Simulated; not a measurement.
# The cost of calculations on C6H4F

C6H4F (SMILES C#CC(F)c1c[cH+]1) has 11 atoms, and is taken here with a charge of +1 and with spin multiplicity 1. A run at the r²SCAN-D4/def2-SVP level (118 basis functions) took 2.2 s, on 2 threads of an Intel Xeon at 2.7 GHz.

Neighbour distances: C–F 1.36 Å, C–C 1.20 to 1.47 Å, C–H 1.05 to 1.10 Å. Single points, run with an electronic-structure code. Each one ran with 2 threads of an Intel Xeon at 2.7 GHz.

| Method | Basis | Energy (hartree) | Wall time | Notes |
| --- | --- | --- | --- | --- |
| r²SCAN-D4 | def2-SVP (118 functions) | −329.98341 | 2.2 s | no search from other starts |
| HF | STO-3G (39 functions) | −324.37022 | 0.43 s |  |

No ratio is drawn from the two times, since the runs differ in settings.

The r²SCAN-D4/def2-SVP run was launched with `dft run input.yaml --threads 2 --pin off --max-ram 4350MiB --events-out events.jsonl --progress --plain --runs-dir runs`.

Times are wall-clock times, each measured once on a host shared with other jobs, which makes it rough. The program was a development build of December 2026, and later builds may differ in speed. Unless noted, its times include a search for a lower state from other starts. The results hold for the settings shown, and need not be converged.
